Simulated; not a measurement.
# Timings for AgSO2: PBE, CCSD(T) and more

AgSO2 (SMILES O=S=O.[Ag+]) has 4 atoms, and is taken here with a charge of +1 and with spin multiplicity 1. A run at the CCSD(T)/def2-TZVPPD level (187 basis functions) finished in 70 s, on 4 threads of an Arm Neoverse V1.

Neighbour distances: S–O 1.42 to 1.46 Å. No bond of normal length joins Ag and SO2, which come within 4.40 Å. Single points, computed with an electronic-structure code. Settings: def2-TZVPPD (187 functions); core potential. Each one ran with 4 threads of an Arm Neoverse V1.
- PBE-D4: 1.4 s; energy −695.10492 hartree
- r²SCAN-D4: 2.6 s; energy −695.35348 hartree
- B3LYP-D4: 1.9 s; energy −695.47410 hartree
- PBE0-D4: 1.6 s; energy −695.10785 hartree, HOMO–LUMO gap 2.72 eV
- ωB97M-V: 5.0 s; energy −695.29652 hartree
- CCSD(T) (7 frozen orbitals): 70 s; energy −694.48712 hartree, correlation energy −1.29118 hartree

At the same numerical settings on the same kind of machine, r²SCAN-D4 took about 1.9 times as long as PBE-D4, ωB97M-V about 3.6 times and CCSD(T) about 50 times.

The CCSD(T) run was launched with `dft run in.yaml --threads 4 --pin off --events-out ev --progress --plain --max-ram 9574MiB`.

Each time is the wall time of a single run on a host shared with other jobs, which makes it rough. The times of the program are those of a development build of December 2026. Unless noted, its times include a search for a lower state from other starts. The results hold for the settings shown, and need not be converged.
